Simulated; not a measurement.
# C3H4Al at 2 levels of theory: results, times and hardware

C3H4Al (SMILES [C]=C=[CH][AlH3-]) has 8 atoms, and is taken here with a charge of −1 and with spin multiplicity 1. A run at the r²SCAN-D4/def2-SVPD level (116 basis functions) took 2.8 s, on 2 threads of an Intel Xeon at 2.5 GHz (Skylake/Cascade Lake).

Neighbour distances: Al–C 2.07 Å, C–C 1.27 to 1.34 Å, Al–H 1.60 to 1.62 Å, C–H 1.10 Å. Single points, computed with an electronic-structure code. Each one ran with 2 threads of an Intel Xeon at 2.5 GHz (Skylake/Cascade Lake).
- r²SCAN-D4 (def2-SVPD, 116 functions; no search from other starts): 2.8 s; energy −358.76689 hartree, HOMO–LUMO gap 1.60 eV
- HF (STO-3G, 28 functions): 0.35 s; energy −353.23003 hartree

No cost ratio is given, since the runs differ in settings.

The r²SCAN-D4/def2-SVPD run was launched with `dft run input.yaml --threads 2 --pin off --max-ram 4350MiB --events-out events.jsonl --progress --plain --runs-dir runs`.

Each time is the wall time of a single run on a host shared with other jobs, which makes it rough. The times of the program are those of a development build of December 2026. Unless noted, its times include a search for a lower state from other starts. The results hold for the settings shown, and need not be converged.
